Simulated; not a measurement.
# MoH4O5 at 3 levels of theory: results, times and hardware

MoH4O5 has 10 atoms, and is taken here as neutral and with spin multiplicity 3, which need not be its ground state. A run at the PBE0-D4/def2-TZVP level (219 basis functions) finished in 10 s, on 4 threads of an Arm Neoverse V2.

Neighbour distances: Mo–O 1.68 to 2.32 Å, O–O 1.46 Å, Mo–H 1.71 Å, O–H 0.97 to 0.99 Å. Single points, run with an electronic-structure code. Settings: def2-TZVP (219 functions); unrestricted; no search from other starts; core potential. Hardware for each run: 4 threads of an Arm Neoverse V2.
- PBE-D4 (started from an earlier run): 4.0 s; energy −446.50136 hartree
- r²SCAN-D4 (started from an earlier run): 9.0 s; energy −446.69661 hartree
- PBE0-D4: 10 s; energy −446.39961 hartree

No ratio to PBE-D4 is drawn for r²SCAN-D4 or PBE0-D4, because of different settings or a start from an earlier run.

The PBE0-D4 run was launched with `dft run in.yaml --threads 4 --pin off --events-out ev --progress --plain --max-ram 8704MiB`.

Each time is the wall time of a single run on a shared host, where other jobs can slow it. The program was a development build of December 2026, and later builds may differ in speed. Results belong to these settings; their convergence is not shown here.
